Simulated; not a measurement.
# C2H6BKO at 2 levels of theory: results, times and hardware

C2H6BKO has 11 atoms, and is taken here as neutral and with spin multiplicity 1. A run at the r²SCAN-D4/def2-SVP level (110 basis functions) finished in 5.7 s, on 2 threads of an AMD EPYC (Zen 3).

Neighbour distances include: K–O 2.11 Å, K–C 2.82 Å, K–B 2.58 Å, C–O 1.42 Å. Single points, run with an electronic-structure code. Each run used 2 threads of an AMD EPYC (Zen 3).

| Method | Basis | Energy (hartree) | Wall time | Notes |
| --- | --- | --- | --- | --- |
| r²SCAN-D4 | def2-SVP (110 functions) | −779.47463 | 5.7 s | no search from other starts |
| HF | STO-3G (39 functions) | −769.60714 | 0.62 s |  |

No ratio is drawn from the two times, since the runs differ in settings.

The r²SCAN-D4/def2-SVP run was launched with `dft run input.yaml --threads 2 --pin off --max-ram 4350MiB --events-out events.jsonl --progress --plain --runs-dir runs`.

Times are wall-clock times, each measured once on a shared host, where other jobs can slow it. The times of the program are those of a development build of December 2026. Unless noted, its times include a search for a lower state from other starts. Results belong to these settings; their convergence is not shown here.
